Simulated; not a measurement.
# Timings for TaMo2C3: PBE and r²SCAN

The system is a crystal of composition TaMo2C3. A run at the r²SCAN level (6 atoms, 12×12×4 k mesh) finished in 25 s, on 1 thread of an Intel Xeon Platinum 8259CL (Cascade Lake). Every run below took under five minutes.

Cell: 6 atoms, space group P-6m2, edges of 2.956, 2.956 and 8.547 Å, angles of 90°, 90° and 120°, 10.78 Å³ per atom. Single points with forces and stress, run with an electronic-structure code. Settings: a 12×12×4 k mesh; no spin polarisation. Each run used 1 thread of an Intel Xeon Platinum 8259CL (Cascade Lake).
- PBE (plane waves to 420 eV with PAW; also bands on a path, DOS, Bader charges and populations): 2.1 min; no gap, pressure 0.0 GPa, largest force 0.005 eV/Å
- r²SCAN (plane waves to 500 eV with PAW): 25 s; no gap, pressure −2.5 GPa, largest force 0.036 eV/Å

No ratio is drawn from the two times, since the runs differ in settings.

The r²SCAN run was launched with `dft run input.yaml --threads 1 --pin off --max-ram 2560MiB --backend cpu --events-out ev --progress --plain --runs-dir out`.

Each time is the wall time of a single run on a shared host, where other jobs can slow it. The times of the program are those of a development build of December 2026. The results hold for the settings shown, and need not be converged.
